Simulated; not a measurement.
# The cost of calculations on LiLa15O23

The system is a supercell of composition LiLa15O23 with a charge of −1 per cell. A run at the HSE06 level (39 atoms, 1×1×1 shifted k mesh) needed 2.7 min, on 8 threads of an Intel Xeon 6975P-C (Granite Rapids), building on an earlier run. Every run below took under five minutes.

Cell: 39 atoms, edges of 7.881, 7.881 and 12.376 Å, angles of 90°, 90° and 120°, 17.07 Å³ per atom. Single points with forces, computed with an electronic-structure code. Settings: a 1×1×1 shifted k mesh; spin-polarised; total moment held. Each one ran with 8 threads of an Intel Xeon 6975P-C (Granite Rapids).

| Method | Basis | Gap (eV) | Largest force (eV/Å) | Net moment (μB) | Wall time | Notes |
| --- | --- | --- | --- | --- | --- | --- |
| PBE | PAW (an earlier set), 550 eV | 0.91 | 0.037 | 1.00 | 11 s |  |
| r²SCAN | PAW (an earlier set), 500 eV | 1.19 | 0.078 | 1.00 | 18 s |  |
| HSE06 | PAW (an earlier set), 420 eV | 1.67 | 0.215 | 1.00 | 2.7 min | started from an earlier run; also populations, field gradients and analysis of states |

No ratio to PBE is drawn for r²SCAN or HSE06, since the runs differ in settings.

The HSE06 run was launched with `dft run input.yaml --threads 8 --pin off --max-ram 19783MiB --backend cpu --events-out ev --progress --plain --runs-dir out`.

Times are wall-clock times, each measured once on a shared host, where other jobs can slow it. The program was a development build of December 2026, and later builds may differ in speed. With spin, its times can include a search for a lower state. Gaps lie between the cell's highest filled and lowest empty level on the k mesh. The 1×1×1 mesh is coarse, and a denser one would cost more. The results hold for the settings shown, and need not be converged.
